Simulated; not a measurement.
# How long does r²SCAN take for C6H8S?

C6H8S (SMILES CSC=C1C=CC1) has 15 atoms, and is taken here as neutral and with spin multiplicity 1. A run at the r²SCAN-D4/def2-SVP level (142 basis functions) needed 1.9 s, on 4 threads of an Arm Neoverse V1.

Neighbour distances: C–S 1.76 to 1.82 Å, C–C 1.33 to 1.52 Å, C–H 1.07 to 1.09 Å. Single points, run with an electronic-structure code. Each run used 4 threads of an Arm Neoverse V1.

| Method | Basis | Energy (hartree) | Wall time | Notes |
| --- | --- | --- | --- | --- |
| r²SCAN-D4 | def2-SVP (142 functions) | −631.09631 | 1.9 s | no search from other starts |
| HF | STO-3G (47 functions) | −622.16511 | 0.18 s |  |

No ratio is drawn from the two times, since the runs differ in settings.

The r²SCAN-D4/def2-SVP run was launched with `dft run input.yaml --threads 4 --pin off --max-ram 7830MiB --events-out events.jsonl --progress --plain --runs-dir runs`.

Each time is the wall time of a single run on a shared host, where other jobs can slow it. The times of the program are those of a development build of December 2026. Unless noted, its times include a search for a lower state from other starts. Results belong to these settings; their convergence is not shown here.
